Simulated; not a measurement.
# C4H5ClN2S at 2 levels of theory: results, times and hardware

C4H5ClN2S (SMILES SCn1cncc1Cl) has 13 atoms, and is taken here as neutral and with spin multiplicity 1. A run at the r²SCAN-D4/def2-SVP level (145 basis functions) took 2.4 s, on 4 threads of an Arm Neoverse V1. Every run below took under ten seconds.

Neighbour distances include: C–Cl 1.70 Å, C–S 1.84 Å, C–N 1.30 to 1.42 Å, C–C 1.37 Å. Single points, run with an electronic-structure code. Each run used 4 threads of an Arm Neoverse V1.

| Method | Basis | Energy (hartree) | Wall time | Notes |
| --- | --- | --- | --- | --- |
| r²SCAN-D4 | def2-SVP (145 functions) | −1122.64796 | 2.4 s | no search from other starts |
| HF | STO-3G (53 functions) | −1107.73170 | 0.24 s |  |

No ratio is drawn from the two times, since the runs differ in settings.

The r²SCAN-D4/def2-SVP run was launched with `dft run input.yaml --threads 4 --pin off --max-ram 7830MiB --events-out events.jsonl --progress --plain --runs-dir runs`.

Each time is the wall time of a single run on a host shared with other jobs, which makes it rough. The times of the program are those of a development build of December 2026. Unless noted, its times include a search for a lower state from other starts. The results hold for the settings shown, and need not be converged.
